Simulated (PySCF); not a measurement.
# C8H19BF: results and run times by method

C8H19BF (SMILES CC(C)CC(C)C(C)[BH2-]F) has 29 atoms, and is taken here with a charge of −1 and with spin multiplicity 1. A run at the ωB97X-D3(BJ)/ma-def2-SVP level (275 basis functions) took 37 s in PySCF, on 1 thread of an Arm Neoverse V2. Every run below took under a minute.

Neighbour distances include: B–F 1.47 Å, C–C 1.53 to 1.55 Å, B–C 1.65 Å, C–H 1.10 to 1.11 Å. Single points, computed with PySCF 2.14.0 (with in-house routines). Settings: density fitting. Hardware for each run: 1 thread of an Arm Neoverse V2.

| Method | Basis | Energy (hartree) | HOMO–LUMO gap (eV) | Wall time |
| --- | --- | --- | --- | --- |
| BP86-D3(BJ) | cc-pVDZ (235 functions) | −441.09601 | 4.31 | 48 s |
| ωB97X-D3(BJ) | ma-def2-SVP (275 functions) | −441.00734 | 8.58 | 37 s |

No cost ratio is given, since the runs differ in settings.

Times are wall-clock times, each measured once on a shared host, where other jobs can slow it. The results hold for the settings shown, and need not be converged.
